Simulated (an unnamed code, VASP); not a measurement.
# Timings for Hf6Si12: r²SCAN

The system is a slab of composition Hf6Si12. A run at the r²SCAN level (18 atoms, 3×2×1 k mesh) took 14 min in VASP, with 1 MPI rank on an Intel Xeon (Emerald Rapids).

Cell: 18 atoms, edges of 5.188, 7.521 and 18.354 Å, angles of 90°, 90° and 100°. Single point with forces and stress, run with VASP 6.6.1. Settings: plane waves to 440 eV with PAW (Hf_pv, Si); a 3×2×1 k mesh; no spin polarisation. r²SCAN took 14 min with 1 MPI rank on an Intel Xeon (Emerald Rapids). Result: gap 0.14 eV, largest force 5.928 eV/Å.

The forces show that the atoms are well away from equilibrium. The time of r²SCAN includes a first step with PBE, which took 4.0 min.

Another structure of this composition, at the start: 18 atoms, edges of 3.650, 7.400 and 24.089 Å, angles of 90°, 90° and 104.3°. Relaxation of the atoms, run with the unnamed code. Settings: plane waves to 420 eV with PAW; a 10×5×1 k mesh; no spin polarisation; PBEsol. Result: no gap.

Each step of the r²SCAN run was launched with `mpirun -np 1 vasp_std > vasp.out`.

Each time is the wall time of a single run on a shared host, where other jobs can slow it. The unnamed code was a development build of December 2026. Gaps lie between the cell's highest filled and lowest empty level on the k mesh. Results belong to these settings; their convergence is not shown here.
